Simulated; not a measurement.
# S: results and run times by method

The system is a crystal of composition S. A run at the HSE06 level (20 atoms, 2×2×2 k mesh) needed 59 s, on one NVIDIA H100 GPU and 2 threads of an AMD EPYC 7R13 (Zen 3). Every run below took under five minutes.

Cell: 20 atoms, space group C2/c, edges of 8.135, 8.135 and 8.220 Å, angles of 103.7°, 103.7° and 77.9°, 25.34 Å³ per atom. Single points with forces, stress and bands on a path, run with an electronic-structure code. Settings: no spin polarisation. Each one ran with one NVIDIA H100 GPU and 2 threads of an AMD EPYC 7R13 (Zen 3).
- PBE (plane waves to 420 eV with PAW; 4×4×4 mesh): 8.9 s; gap 1.91 eV, pressure 2.2 GPa, largest force 0.180 eV/Å
- r²SCAN (plane waves to 500 eV with PAW; 4×4×4 mesh): 9.8 s; gap 2.19 eV, pressure 0.6 GPa, largest force 0.059 eV/Å
- HSE06 (plane waves to 420 eV with PAW; 2×2×2 mesh): 59 s; gap 3.19 eV, pressure 0.3 GPa, largest force 0.325 eV/Å
- PBE0 (plane waves to 420 eV with PAW; 2×2×2 mesh): 63 s; gap 3.92 eV, pressure 0.2 GPa, largest force 0.349 eV/Å

No ratio to PBE is drawn for r²SCAN, HSE06 or PBE0, since the runs differ in settings.

Starting cell: 20 atoms, space group C2/c, edges of 8.119, 8.119 and 8.200 Å, angles of 104°, 104° and 77.7°, 25.11 Å³ per atom. Relaxation of cell and atoms, run with an electronic-structure code. Settings: plane waves to 500 eV with PAW; a 4×4×4 k mesh; no spin polarisation. r²SCAN+rVV10 took 43 s on one NVIDIA H100 GPU and 2 threads of an AMD EPYC 7R13 (Zen 3). Result: relaxed volume 25.34 Å³/atom, gap 2.17 eV.

Times are wall-clock times, each measured once on a host shared with other jobs, which makes it rough. Other jobs may have used the GPU too. The times of the program are those of a development build of December 2026. Gaps are read on the k mesh, which can miss the band edges. Results belong to these settings; their convergence is not shown here.
